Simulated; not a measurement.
The cost of calculations on C5H3N3O

C5H3N3O (SMILES N#Cc1c[nH]c(C=O)n1) has 12 atoms, and is taken here as neutral and with spin multiplicity 1. A run at the CCSD(T)/def2-SVP level (141 basis functions) needed 69 s, on 2 threads of an Arm Neoverse V2. Every run below took under five minutes.

Neighbour distances include: C–O 1.21 Å, C–N 1.16 to 1.37 Å, C–C 1.40 to 1.47 Å, N–H 1.02 Å. Single points, computed with an electronic-structure code. Each one ran with 2 threads of an Arm Neoverse V2.

Method   Basis                       Energy (hartree)  Correlation energy (hartree)  Wall time  Notes
MP2      def2-TZVPP (321 functions)  −431.01610        −1.57752                      19 s       9 frozen orbitals
CCSD(T)  def2-SVP (141 functions)    −430.31440        −1.36841                      69 s       9 frozen orbitals

No cost ratio is given, since the runs differ in settings.

Another geometry was used too. Neighbour distances include: C–O 1.21 Å, C–N 1.15 to 1.37 Å, C–C 1.39 to 1.45 Å, N–H 1.01 Å. Single point, computed with an electronic-structure code. Settings: def2-SVP (141 functions); no search from other starts. r²SCAN-D4 took 3.6 s on 2 threads of an Arm Neoverse V2. Result: energy −431.23795 hartree, HOMO–LUMO gap 3.71 eV.

The CCSD(T)/def2-SVP run was launched with:
    dft run input.yaml --threads 2 --pin off --max-ram 5220MiB --events-out events.jsonl --progress --plain --runs-dir runs

Times are wall-clock times, each measured once on a shared host, where other jobs can slow it. The times of the program are those of a development build of December 2026. Unless noted, its times include a search for a lower state from other starts. The results hold for the settings shown, and need not be converged.
